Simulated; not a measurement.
# How long does CCSD(T) take for CH4AlO?

CH4AlO (SMILES [CH2-][AlH][OH]) has 7 atoms, and is taken here with a charge of −1 and with spin multiplicity 1. A run at the CCSD(T)/def2-TZVPPD level (193 basis functions) needed 38 s, on 2 threads of an Arm Neoverse V2. Every run below took under a minute.

Neighbour distances include: Al–O 1.77 Å, Al–C 1.83 Å, Al–H 1.63 Å, O–H 0.96 Å. Single points, computed with an electronic-structure code. Settings: def2-TZVPPD (193 functions). Hardware for each run: 2 threads of an Arm Neoverse V2.
- PBE-D4: 1.9 s; energy −357.99196 hartree
- r²SCAN-D4: 4.2 s; energy −358.17406 hartree
- B3LYP-D4: 3.0 s; energy −358.30212 hartree
- PBE0-D4: 2.6 s; energy −358.01609 hartree, HOMO–LUMO gap 3.10 eV
- ωB97M-V: 9.5 s; energy −358.19737 hartree
- CCSD(T) (7 frozen orbitals): 38 s; energy −357.61311 hartree, correlation energy −0.56876 hartree

At the same numerical settings on the same kind of machine, r²SCAN-D4 took about 2.2 times as long as PBE-D4, ωB97M-V about 5.0 times and CCSD(T) about 20 times. The highest filled level lies above zero in at least one run, where the extra charge is then held only by the finite basis.

The CCSD(T) run was launched with `dft run in.yaml --threads 2 --pin off --events-out ev --progress --plain --max-ram 4352MiB`.

Times are wall-clock times, each measured once on a shared host, where other jobs can slow it. The times of the program are those of a development build of December 2026. Unless noted, its times include a search for a lower state from other starts. Results belong to these settings; their convergence is not shown here.
